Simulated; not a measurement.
The cost of calculations on BH2OCl

BH2OCl has 5 atoms, and is taken here as neutral and with spin multiplicity 1. A geometry optimisation at the B3LYP/def2-SVP level (56 basis functions) finished in 28 s, on 1 thread of an Arm Neoverse V1. Every run below took under a minute.

Neighbour distances at the start: B–O 1.29 Å, Cl–H 1.34 Å, O–H 0.97 Å. No bond of normal length joins BHO and HCl, which come within 2.38 Å. Geometry optimisation, run with an electronic-structure code. Settings: def2-SVP (56 functions). B3LYP took 28 s on 1 thread of an Arm Neoverse V1. Result: energy −561.23870 hartree, dipole 5.61 D.

Neighbour distances at the start: B–O 1.31 Å, Cl–H 1.34 Å, O–H 0.98 Å. No bond of normal length joins BHO and HCl, which come within 2.38 Å. Geometry optimisation, run with an electronic-structure code. Settings: def2-TZVP (111 functions). PBE-D4 took 56 s on 2 threads of an Arm Neoverse N1. Result: energy −561.31306 hartree, dipole 1.17 D.

The B3LYP/def2-SVP run was launched with:
    dft run input.yaml --threads 1 --pin off --max-ram 2048MiB --backend cpu --events-out ev --progress --plain --runs-dir out

Each time is the wall time of a single run on a shared host, where other jobs can slow it. The times of the program are those of a development build of December 2026. Unless noted, its times include a search for a lower state from other starts. The results hold for the settings shown, and need not be converged.
